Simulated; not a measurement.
# The cost of calculations on C3H7KO

C3H7KO (SMILES C=C(C)[OH+][KH-]) has 12 atoms, and is taken here as neutral and with spin multiplicity 1. A run at the r²SCAN-D4/def2-SVP level (115 basis functions) needed 2.4 s, on 2 threads of an Arm Neoverse V2.

Neighbour distances include: K–O 2.98 Å, C–O 1.37 Å, C–C 1.32 to 1.49 Å, K–H 1.80 Å. Single points, run with an electronic-structure code. Hardware for each run: 2 threads of an Arm Neoverse V2.
- r²SCAN-D4 (def2-SVP, 115 functions; no search from other starts): 2.4 s; energy −793.21940 hartree
- HF (STO-3G, 40 functions): 0.18 s; energy −783.07795 hartree

No ratio is drawn from the two times, since the runs differ in settings.

The r²SCAN-D4/def2-SVP run was launched with `dft run input.yaml --threads 2 --pin off --max-ram 4350MiB --events-out events.jsonl --progress --plain --runs-dir runs`.

Each time is the wall time of a single run on a shared host, where other jobs can slow it. The times of the program are those of a development build of December 2026. Unless noted, its times include a search for a lower state from other starts. Results belong to these settings; their convergence is not shown here.
